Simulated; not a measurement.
# What PBE and PBE0 cost for Si31H36

Si31H36 has 67 atoms, and is taken here as neutral and with spin multiplicity 3, which need not be its ground state. A run at the PBE0-D4/def2-SVP level (738 basis functions) needed 43 s, on one NVIDIA H100 GPU and 4 threads of an AMD EPYC 7R13 (Zen 3). Every run below took under a minute.

Neighbour distances: Si–Si 2.34 to 2.36 Å, Si–H 1.51 Å. Single points, run with an electronic-structure code. Settings: def2-SVP (738 functions); unrestricted; no search from other starts; density fitting. Hardware for each run: one NVIDIA H100 GPU and 4 threads of an AMD EPYC 7R13 (Zen 3).

| Method | Energy (hartree) | Wall time | Notes |
| --- | --- | --- | --- |
| PBE-D4 | −8989.03131 | 17 s | started from an earlier run |
| PBE0-D4 | −8989.91887 | 43 s |  |

No cost ratio is given, since the runs differ in settings.

The PBE0-D4 run was launched with `dft run in.yaml --threads 4 --pin off --events-out ev --progress --plain --max-ram 46080MiB --backend cuda --devices 0, --max-vram 37GiB`.

Times are wall-clock times, each measured once on a shared host, where other jobs can slow it. Other jobs may have used the GPU too. The program was a development build of December 2026, and later builds may differ in speed. Results belong to these settings; their convergence is not shown here.
